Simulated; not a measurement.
# How long does r²SCAN take for TiCrP?

The system is a crystal of composition TiCrP. A relaxation of cell and atoms at the r²SCAN level (9 atoms, 6×6×12 k mesh) finished in 11 min, on 2 threads of an Arm Neoverse V2.

Starting cell: 9 atoms, space group P-62m, edges of 6.400, 6.400 and 3.290 Å, angles of 90°, 90° and 120°, 12.96 Å³ per atom. Relaxations of cell and atoms, run with an electronic-structure code. Settings: a 6×6×12 k mesh.

| Method | Basis | Relaxed volume (Å³/atom) | Gap (eV) | Net moment (μB) | Wall time | Hardware | Notes |
| --- | --- | --- | --- | --- | --- | --- | --- |
| PBE | PAW, 420 eV | 12.80 | none | – | 3.3 min | 1 thread, Arm Neoverse V1 | no spin polarisation |
| r²SCAN | PAW, 500 eV | 12.66 | none | 0.82 | 11 min | 2 threads, Arm Neoverse V2 | spin-polarised; also populations |

No cost ratio is given, since the runs differ in hardware and settings.

The r²SCAN run was launched with `dft run input.yaml --threads 2 --pin off --max-ram 5120MiB --backend cpu --events-out ev --progress --plain --runs-dir out`.

Times are wall-clock times, each measured once on a host shared with other jobs, which makes it rough. The program was a development build of December 2026, and later builds may differ in speed. With spin, its times can include a search for a lower state. Some runs may not have reached the lowest state. The results hold for the settings shown, and need not be converged.
